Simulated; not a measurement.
Timings for PN2H3: r²SCAN, CCSD(T) and more

PN2H3 (SMILES [nH]1[nH][pH]1) has 6 atoms, and is taken here as neutral and with spin multiplicity 1. A run at the CCSD(T)/def2-TZVPP level (146 basis functions) took 48 s, on 1 thread of an AMD EPYC (Zen 3). Every run below took under a minute.

Neighbour distances: P–N 1.71 to 1.72 Å, N–N 1.46 Å, P–H 1.41 Å, N–H 1.02 Å. Single points, run with an electronic-structure code. Hardware for each run: 1 thread of an AMD EPYC (Zen 3).

Method     Basis                    Energy (hartree)  Wall time  Notes
r²SCAN-D4  def2-SVP (61 functions)  −452.29759        2.6 s      no search from other starts
HF         STO-3G (22 functions)    −446.06007        0.47 s

No ratio is drawn from the two times, since the runs differ in settings.

Another geometry was used too. Neighbour distances: P–N 1.76 to 1.77 Å, N–N 1.45 Å, P–H 1.44 Å, N–H 1.02 Å. Single point, computed with an electronic-structure code. Settings: def2-TZVPP (146 functions). CCSD(T) (7 frozen orbitals) took 48 s on 1 thread of an AMD EPYC (Zen 3). Result: energy −451.97962 hartree, correlation energy −0.62135 hartree.

The CCSD(T)/def2-TZVPP run was launched with:
    dft run input.yaml --threads 1 --pin off --max-ram 2610MiB --events-out events.jsonl --progress --plain --runs-dir runs

Each time is the wall time of a single run on a host shared with other jobs, which makes it rough. The times of the program are those of a development build of December 2026. Unless noted, its times include a search for a lower state from other starts. Results belong to these settings; their convergence is not shown here.
